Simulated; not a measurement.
CH5OSSi: results and run times by method

CH5OSSi (SMILES CO[SiH2][S]) has 9 atoms, and is taken here as neutral and with spin multiplicity 2. A run at the CCSD(T)/def2-TZVPP level (216 basis functions) needed 4.2 min, on 4 threads of an Arm Neoverse V1.

Neighbour distances include: Si–S 2.12 Å, Si–O 1.63 Å, C–O 1.41 Å, Si–H 1.48 to 1.49 Å. Single points, computed with an electronic-structure code. Settings: unrestricted. Each one ran with 4 threads of an Arm Neoverse V1.

Method     Basis                       Energy (hartree)  Correlation energy (hartree)  Dipole (D)  Wall time  Notes
LDA        def2-TZVPP (216 functions)  −800.64025        –                             –           3.4 s
BLYP-D4    def2-TZVPP (216 functions)  −804.08274        –                             –           6.0 s
B97M-V     def2-TZVPP (216 functions)  −803.90937        –                             –           22 s
r²SCAN-D4  def2-TZVPP (216 functions)  −803.99518        –                             1.31        18 s       also forces
HSE06-D4   def2-TZVPP (216 functions)  −803.70114        –                             –           11 s
PBE0-D4    def2-TZVPP (216 functions)  −803.72142        –                             –           11 s
ωB97X-V    def2-TZVPP (216 functions)  −803.96413        –                             –           27 s
PBE-QIDH   def2-TZVPP (216 functions)  −803.52977        –                             –           12 s       12 frozen orbitals
MP2        def2-QZVPP (404 functions)  −802.97507        −0.72847                      –           53 s       12 frozen orbitals
RPA@PBE    def2-TZVPP (216 functions)  −803.32160        −1.16117                      –           12 s       12 frozen orbitals
CCSD(T)    def2-TZVPP (216 functions)  −802.97251        −0.75210                      –           4.2 min    12 frozen orbitals

No ratio to LDA/def2-TZVPP is drawn for the higher levels, because of different settings or searches for a lower state.

The CCSD(T)/def2-TZVPP run was launched with:
    dft run in.yaml --threads 4 --pin off --events-out ev --progress --plain --max-ram 10444MiB

Each time is the wall time of a single run on a shared host, where other jobs can slow it. The times of the program are those of a development build of December 2026. Unless noted, its times include a search for a lower state from other starts. The results hold for the settings shown, and need not be converged.
